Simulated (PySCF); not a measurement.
# The cost of calculations on SiH2Cl2

SiH2Cl2 has 5 atoms, and is taken here as neutral and with spin multiplicity 1. A run at the CCSD(T)/def2-TZVPP level (154 basis functions) took 1.9 min in PySCF, on 2 threads of an Intel Xeon Platinum 8259CL (Cascade Lake). Every run below took under five minutes.

Neighbour distances: Si–Cl 2.06 to 2.57 Å, Cl–H 1.48 Å, Si–H 1.50 to 1.72 Å. The geometry comes from a search for a transition state. Single points, run with PySCF 2.14.0. Settings: def2-TZVPP (154 functions); density fitting. Each run used 2 threads of an Intel Xeon Platinum 8259CL (Cascade Lake).

| Method | Energy (hartree) | Correlation energy (hartree) | HOMO–LUMO gap (eV) | Dipole (D) | Wall time | Notes |
| --- | --- | --- | --- | --- | --- | --- |
| PBE-D4 | −1210.60280 | – | 2.86 | 1.14 | 8.7 s |  |
| SVWN5 | −1206.99583 | – | 2.78 | 1.20 | 5.4 s |  |
| r²SCAN-D4 | −1211.03245 | – | 3.18 | 1.21 | 13 s |  |
| B3LYP-D4 | −1211.17765 | – | 4.28 | 1.32 | 6.6 s |  |
| PBE0-D4 | −1210.69554 | – | 4.63 | 1.28 | 7.8 s |  |
| ωB97M-V | −1211.04355 | – | 8.51 | 1.33 | 35 s |  |
| B2PLYP | −1210.73239 | – | – | – | 6.9 s | 15 frozen orbitals |
| MP2 | −1209.61461 | −0.51992 | – | – | 1.7 s | 15 frozen orbitals |
| CCSD(T) | −1209.68736 | −0.59266 | – | – | 1.9 min | 15 frozen orbitals |

On like hardware and at like settings, ωB97M-V took about 4.0 times as long as PBE-D4, B2PLYP about 0.79 times and CCSD(T) about 13 times. A ratio under one can come from fewer iterations or a quieter host. No ratio to PBE-D4 is drawn for MP2, because of a very short run. MP2 gives 88 % of the correlation energy of CCSD(T).

The CCSD(T) run was launched with `python input.py`.

Each time is the wall time of a single run on a host shared with other jobs, which makes it rough. Results belong to these settings; their convergence is not shown here.
